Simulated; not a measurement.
# The cost of calculations on C3H8FSi

C3H8FSi has 13 atoms, and is taken here with a charge of +1 and with spin multiplicity 1. A run at the r²SCAN-D4/def2-SVP level (114 basis functions) finished in 1.9 s, on 2 threads of an Arm Neoverse V1. Every run below took under ten seconds.

Neighbour distances include: Si–F 1.60 Å, Si–C 1.97 Å, C–C 1.48 to 1.74 Å, Si–H 1.44 to 1.45 Å. Single points, run with an electronic-structure code. Each run used 2 threads of an Arm Neoverse V1.

| Method | Basis | Energy (hartree) | Wall time | Notes |
| --- | --- | --- | --- | --- |
| r²SCAN-D4 | def2-SVP (114 functions) | −507.77948 | 1.9 s | no search from other starts |
| HF | STO-3G (37 functions) | −500.25228 | 0.18 s |  |

No cost ratio is given, since the runs differ in settings.

The r²SCAN-D4/def2-SVP run was launched with `dft run input.yaml --threads 2 --pin off --max-ram 4350MiB --events-out events.jsonl --progress --plain --runs-dir runs`.

Each time is the wall time of a single run on a host shared with other jobs, which makes it rough. The times of the program are those of a development build of December 2026. Unless noted, its times include a search for a lower state from other starts. The results hold for the settings shown, and need not be converged.
